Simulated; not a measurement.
# Timings for CH2ClMg: PBE, CCSD(T) and more

CH2ClMg has 5 atoms, and is taken here with a charge of −1 and with spin multiplicity 1. A run at the CCSD(T)/def2-TZVPPD level (157 basis functions) took 3.4 min, on 2 threads of an Arm Neoverse V2. Every run below took under five minutes.

Neighbour distances: Mg–C 2.12 Å, Cl–H 1.29 Å, Mg–H 1.79 Å. No bond of normal length joins CHMg and HCl, which come within 2.83 Å. Single points, computed with an electronic-structure code. Settings: def2-TZVPPD (157 functions). Each one ran with 2 threads of an Arm Neoverse V2.
- PBE-D4: 23 s; energy −699.02573 hartree
- r²SCAN-D4: 41 s; energy −699.29828 hartree
- B3LYP-D4: 17 s; energy −699.44075 hartree
- PBE0-D4: 11 s; energy −699.07444 hartree, HOMO–LUMO gap 1.55 eV
- ωB97M-V: 44 s; energy −699.33155 hartree
- CCSD(T) (7 frozen orbitals): 3.4 min; energy −698.56355 hartree, correlation energy −0.63904 hartree

At the same numerical settings on the same kind of machine, r²SCAN-D4 took about 1.8 times as long as PBE-D4, ωB97M-V about 2.0 times and CCSD(T) about 9.2 times. The highest filled level lies above zero in at least one run, where the extra charge is then held only by the finite basis.

The CCSD(T) run was launched with `dft run in.yaml --threads 2 --pin off --events-out ev --progress --plain --max-ram 4352MiB`.

Times are wall-clock times, each measured once on a shared host, where other jobs can slow it. The program was a development build of December 2026, and later builds may differ in speed. Unless noted, its times include a search for a lower state from other starts. Results belong to these settings; their convergence is not shown here.
